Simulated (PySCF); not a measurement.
# Timings for C5H11GeN: KT2 and B3LYP

C5H11GeN (SMILES C=CC(C)=N[CH2][GeH3]) has 18 atoms, and is taken here as neutral and with spin multiplicity 1. A run at the B3LYP/def2-SVP level (171 basis functions) needed 9.7 s in PySCF, on 1 thread of an AMD EPYC 9R14 (Zen 4).

Neighbour distances include: Ge–C 1.99 Å, C–N 1.27 to 1.42 Å, C–C 1.33 to 1.51 Å, Ge–H 1.49 to 1.50 Å. Single point, run with PySCF 2.14.0 (with in-house routines). Settings: def2-SVP (171 functions); density fitting; continuum solvent, tetrahydrofuran. B3LYP took 9.7 s on 1 thread of an AMD EPYC 9R14 (Zen 4). Result: energy −2328.46130 hartree, HOMO–LUMO gap 5.49 eV, dipole 2.20 D.

The geometry is the same as above. NMR calculation, run with PySCF 2.14.0 (with in-house routines). Settings: pcSseg-1 (198 functions); density fitting; continuum solvent, tetrahydrofuran. KT2 took 21 s on 1 thread of an AMD EPYC 9R14 (Zen 4). Result: mean C shielding 91.5 ppm, mean H shielding 27.70 ppm, HOMO–LUMO gap 3.88 eV.

Times are wall-clock times, each measured once on a host shared with other jobs, which makes it rough. Results belong to these settings; their convergence is not shown here.
